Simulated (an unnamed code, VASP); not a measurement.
MnC63: results and run times by method

The system is a supercell of composition MnC63. A run at the HSE06 level (64 atoms, 1×1×1 shifted k mesh) finished in 6.9 min in the unnamed code, on 7 threads of an Arm Neoverse V2.

Cell: 64 atoms, edges of 7.108 Å, angles of 90°, 5.61 Å³ per atom. Single point with forces, populations and analysis of states, computed with the unnamed code. Settings: plane waves to 420 eV with PAW; a 1×1×1 shifted k mesh; spin-polarised; symmetry off. HSE06 took 6.9 min on 7 threads of an Arm Neoverse V2. Result: largest force 0.249 eV/Å.

At one k point in this cell, the results of HSE06 may be off.

The cell is the same as above. Single point with forces, stress, populations and fields on a grid, computed with VASP 6.6.1. Settings: plane waves to 520 eV with PAW (C, Mn_pv); a 1×1×1 shifted k mesh; spin-polarised; symmetry off; PBEsol with 1 MPI rank on an Intel Xeon Platinum 8259CL (Cascade Lake). Result: no gap, pressure 12.0 GPa, largest force 0.490 eV/Å, net moment 1.00 μB.

The HSE06 run was launched with:
    dft run in.yaml --threads 7 --pin off --max-ram 13300MiB --runs-dir r --events-out ev --progress --plain

Each time is the wall time of a single run on a host shared with other jobs, which makes it rough. The unnamed code was a development build of December 2026, and later builds may differ in speed. With spin, its times can include a search for a lower state. The 1×1×1 mesh is coarse, and a denser one would cost more. Results belong to these settings; their convergence is not shown here.
